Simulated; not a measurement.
# The cost of calculations on C6H7Ga

C6H7Ga (SMILES C#C[CH2][Ga]([CH3])[C]#C) has 14 atoms, and is taken here as neutral and with spin multiplicity 1. A run at the r²SCAN-D4/def2-SVP level (151 basis functions) needed 7.8 s, on 2 threads of an Intel Xeon at 2.5 GHz (Skylake/Cascade Lake). Every run below took under ten seconds.

Neighbour distances: Ga–C 1.98 to 2.07 Å, C–C 1.20 to 1.44 Å, C–H 1.05 to 1.10 Å. Single points, computed with an electronic-structure code. Each run used 2 threads of an Intel Xeon at 2.5 GHz (Skylake/Cascade Lake).

| Method | Basis | Energy (hartree) | HOMO–LUMO gap (eV) | Wall time | Notes |
| --- | --- | --- | --- | --- | --- |
| r²SCAN-D4 | def2-SVP (151 functions) | −2156.99364 | 3.81 | 7.8 s | no search from other starts |
| HF | STO-3G (55 functions) | −2129.21584 | – | 4.2 s |  |

No ratio is drawn from the two times, since the runs differ in settings.

The r²SCAN-D4/def2-SVP run was launched with `dft run input.yaml --threads 2 --pin off --max-ram 5220MiB --events-out events.jsonl --progress --plain --runs-dir runs`.

Times are wall-clock times, each measured once on a host shared with other jobs, which makes it rough. The program was a development build of December 2026, and later builds may differ in speed. Unless noted, its times include a search for a lower state from other starts. The results hold for the settings shown, and need not be converged.
